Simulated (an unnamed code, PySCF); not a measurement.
# The cost of calculations on C3H10GeO

C3H10GeO (SMILES CCC[O][GeH3]) has 15 atoms, and is taken here as neutral and with spin multiplicity 1. A run at the CCSD(T)/def2-SVP level (138 basis functions) took 23 s in the unnamed code, on 4 threads of an Arm Neoverse V2.

Neighbour distances include: Ge–O 1.79 Å, C–O 1.42 Å, C–C 1.52 Å, Ge–H 1.53 to 1.54 Å. Single points, computed with the unnamed code. Hardware for each run: 4 threads of an Arm Neoverse V2.

| Method | Basis | Energy (hartree) | Correlation energy (hartree) | Wall time | Notes |
| --- | --- | --- | --- | --- | --- |
| MP2 | def2-TZVPP (312 functions) | −2270.76881 | −1.03024 | 6.9 s | 13 frozen orbitals |
| CCSD(T) | def2-SVP (138 functions) | −2270.18767 | −0.93558 | 23 s | 13 frozen orbitals |

No ratio is drawn from the two times, since the runs differ in settings.

Another geometry was used too. Neighbour distances include: Ge–O 1.74 Å, C–O 1.41 Å, C–C 1.52 Å, Ge–H 1.49 to 1.51 Å. TDDFT calculation with polarisability, run with PySCF 2.14.0 (with in-house routines). Settings: aug-cc-pVDZ (218 functions); density fitting; continuum solvent, benzene; PBE0 (6 singlets and 2 triplets). Result: lowest singlet excitation 6.28 eV, HOMO–LUMO gap 7.59 eV.

Neighbour distances include: Ge–O 1.74 Å, C–O 1.41 Å, C–C 1.52 Å, Ge–H 1.49 to 1.51 Å. Single point, computed with the unnamed code. Settings: def2-SVP (138 functions); no search from other starts. r²SCAN-D4 took 1.6 s on 4 threads of an Arm Neoverse V2. Result: energy −2272.03240 hartree.

The CCSD(T)/def2-SVP run was launched with `dft run input.yaml --threads 4 --pin off --max-ram 7830MiB --events-out events.jsonl --progress --plain --runs-dir runs`.

Each time is the wall time of a single run on a shared host, where other jobs can slow it. The unnamed code was a development build of December 2026, and later builds may differ in speed. Unless noted, its times include a search for a lower state from other starts. The results hold for the settings shown, and need not be converged.
